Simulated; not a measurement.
# Ba8Sn8HO24 at 2 levels of theory: results, times and hardware

The system is a supercell of composition Ba8Sn8HO24 with a charge of +1 per cell. A run at the HSE06 level (41 atoms, 1×1×1 shifted k mesh) took 98 s, on 7 threads of an Arm Neoverse V2.

Cell: 41 atoms, edges of 8.244 Å, angles of 90°, 13.67 Å³ per atom. Single points with forces, populations and analysis of states, computed with an electronic-structure code. Settings: a 1×1×1 shifted k mesh; no spin polarisation; symmetry off. Each run used 7 threads of an Arm Neoverse V2.
- r²SCAN (plane waves to 500 eV with PAW): 17 s; gap 3.17 eV, largest force 0.766 eV/Å
- HSE06 (plane waves to 420 eV with PAW): 98 s; gap 4.17 eV, largest force 0.907 eV/Å

No ratio is drawn from the two times, since the runs differ in settings. The forces show that the atoms are well away from equilibrium.

The HSE06 run was launched with `dft run in.yaml --threads 7 --pin off --max-ram 13300MiB --runs-dir r --events-out ev --progress --plain`.

Times are wall-clock times, each measured once on a shared host, where other jobs can slow it. The times of the program are those of a development build of December 2026. Gaps lie between the cell's highest filled and lowest empty level on the k mesh. The 1×1×1 mesh is coarse, and a denser one would cost more. Results belong to these settings; their convergence is not shown here.
